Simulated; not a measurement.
# What BLYP and CCSD(T) cost for GaSiH4OF

GaSiH4OF (SMILES F[SiH2][O][GaH2]) has 8 atoms, and is taken here as neutral and with spin multiplicity 1. A run at the CCSD(T)/def2-TZVPP level (208 basis functions) took 97 s, on 4 threads of an Arm Neoverse V1. Every run below took under five minutes.

Neighbour distances include: Ga–O 1.79 Å, Si–F 1.60 Å, Si–O 1.61 Å, Ga–H 1.56 Å. Single points, run with an electronic-structure code. Each run used 4 threads of an Arm Neoverse V1.

| Method | Basis | Energy (hartree) | Correlation energy (hartree) | HOMO–LUMO gap (eV) | Dipole (D) | Wall time | Notes |
| --- | --- | --- | --- | --- | --- | --- | --- |
| BLYP-D4 | def2-TZVPP (208 functions) | −2392.09279 | – | 4.85 | – | 1.8 s |  |
| revPBE-D4 | def2-TZVPP (208 functions) | −2391.78124 | – | 4.95 | – | 1.8 s |  |
| B97M-V | def2-TZVPP (208 functions) | −2391.53880 | – | 5.33 | – | 7.0 s |  |
| r²SCAN-D4 | def2-TZVPP (208 functions) | −2391.92428 | – | 5.53 | 1.78 | 4.0 s | also forces |
| HSE06-D4 | def2-TZVPP (208 functions) | −2391.46912 | – | 6.32 | – | 2.9 s |  |
| LC-ωPBE | def2-TZVPP (208 functions) | −2391.60048 | – | 11.96 | – | 2.3 s |  |
| PBE0-D4 | def2-TZVPP (208 functions) | −2391.48424 | – | 7.09 | – | 2.6 s |  |
| B2PLYP | def2-TZVPP (208 functions) | −2391.45536 | – | – | – | 4.4 s | 16 frozen orbitals |
| MP2 | def2-QZVPP (393 functions) | −2390.24399 | −1.13548 | – | – | 25 s | 16 frozen orbitals |
| RPA@PBE | def2-TZVPP (208 functions) | −2390.29763 | −1.32426 | – | – | 5.0 s | 16 frozen orbitals |
| CCSD(T) | def2-TZVPP (208 functions) | −2389.93070 | −0.88168 | – | – | 97 s | 16 frozen orbitals |

With matching settings and hardware, B2PLYP/def2-TZVPP took about 2.5 times as long as BLYP-D4/def2-TZVPP, RPA@PBE/def2-TZVPP about 2.8 times and CCSD(T)/def2-TZVPP about 54 times. No ratio to BLYP-D4/def2-TZVPP is drawn for r²SCAN-D4/def2-TZVPP or MP2/def2-QZVPP, since the runs differ in settings.

The CCSD(T)/def2-TZVPP run was launched with `dft run in.yaml --threads 4 --pin off --events-out ev --progress --plain --max-ram 10444MiB`.

Times are wall-clock times, each measured once on a shared host, where other jobs can slow it. The times of the program are those of a development build of December 2026. Unless noted, its times include a search for a lower state from other starts. The results hold for the settings shown, and need not be converged.
